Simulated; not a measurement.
# What PBE and CCSD(T) cost for InSiH7O4

InSiH7O4 (SMILES [OH][In-]([OH])([OH])[OH+][SiH3]) has 13 atoms, and is taken here as neutral and with spin multiplicity 1. A run at the CCSD(T)/def2-TZVPP level (314 basis functions) took 11 s, on one NVIDIA H100 GPU and 2 threads of an AMD EPYC 7R13 (Zen 3).

Neighbour distances: In–O 1.98 to 2.33 Å, Si–O 1.67 Å, Si–H 1.48 Å, O–H 0.96 to 0.98 Å. Single points, run with an electronic-structure code. Settings: core potential. Each one ran with one NVIDIA H100 GPU and 2 threads of an AMD EPYC 7R13 (Zen 3).

| Method | Basis | Energy (hartree) | Correlation energy (hartree) | HOMO–LUMO gap (eV) | Dipole (D) | Wall time | Notes |
| --- | --- | --- | --- | --- | --- | --- | --- |
| PBE-D4 | def2-TZVPP (314 functions) | −784.52142 | – | 4.27 | 1.64 | 4.2 s | also forces |
| r²SCAN-D4 | def2-TZVPP (314 functions) | −784.88907 | – | 4.93 | 1.69 | 5.5 s | also forces |
| PBE0-D4 | def2-TZVPP (314 functions) | −784.54401 | – | 6.90 | – | 3.6 s |  |
| ωB97M-V | def2-TZVPP (314 functions) | −784.81841 | – | 11.16 | 1.77 | 7.0 s | also forces |
| ωB97X-V | def2-TZVPP (314 functions) | −784.81920 | – | 11.47 | – | 4.5 s |  |
| B2PLYP | def2-TZVPP (314 functions) | −784.46433 | – | – | – | 5.5 s | 13 frozen orbitals |
| MP2 | def2-QZVPP (590 functions) | −783.63633 | −1.68686 | – | – | 6.5 s | 13 frozen orbitals |
| CCSD(T) | def2-TZVPP (314 functions) | −783.39397 | −1.47088 | – | – | 11 s | 13 frozen orbitals |

No ratio to PBE-D4/def2-TZVPP is drawn for the higher levels, because of different settings or a GPU on a shared host.

The CCSD(T)/def2-TZVPP run was launched with `dft run in.yaml --threads 2 --pin off --events-out ev --progress --plain --max-ram 32768MiB --backend cuda --devices 0, --max-vram 18GiB`.

Each time is the wall time of a single run on a host shared with other jobs, which makes it rough. Other jobs may have used the GPU too. The program was a development build of December 2026, and later builds may differ in speed. Unless noted, its times include a search for a lower state from other starts. The results hold for the settings shown, and need not be converged.
